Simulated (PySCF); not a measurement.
# What HF and TPSSh cost for C3H12CeNO3

C3H12CeNO3 has 20 atoms, and is taken here as neutral and with spin multiplicity 1. A run at the TPSSh level (191 basis functions) needed 26 s in PySCF, on 4 threads of an Arm Neoverse V1, building on an earlier run.

Neighbour distances include: Ce–O 2.18 Å, Ce–N 2.70 Å, C–O 1.38 Å, N–H 1.02 Å. Single points with forces, run with PySCF 2.14.0. Settings: Ce lcecp-1-SVP with ECP47, O def2-SVP, C def2-SVP, H def2-SVP, N def2-SVP (191 functions); density fitting; one f electron in the core, outside the multiplicity; started from an earlier run. Each one ran with 4 threads of an Arm Neoverse V1.
- HF: 7.3 s; energy −431.30025 hartree, HOMO–LUMO gap 11.58 eV, dipole 5.19 D
- TPSSh: 26 s; energy −434.09511 hartree, HOMO–LUMO gap 4.82 eV, dipole 4.96 D

No ratio is drawn from the two times, because of a start from an earlier run.

The TPSSh run was launched with `OMP_NUM_THREADS=4 python run.py`.

Times are wall-clock times, each measured once on a shared host, where other jobs can slow it. The results hold for the settings shown, and need not be converged.
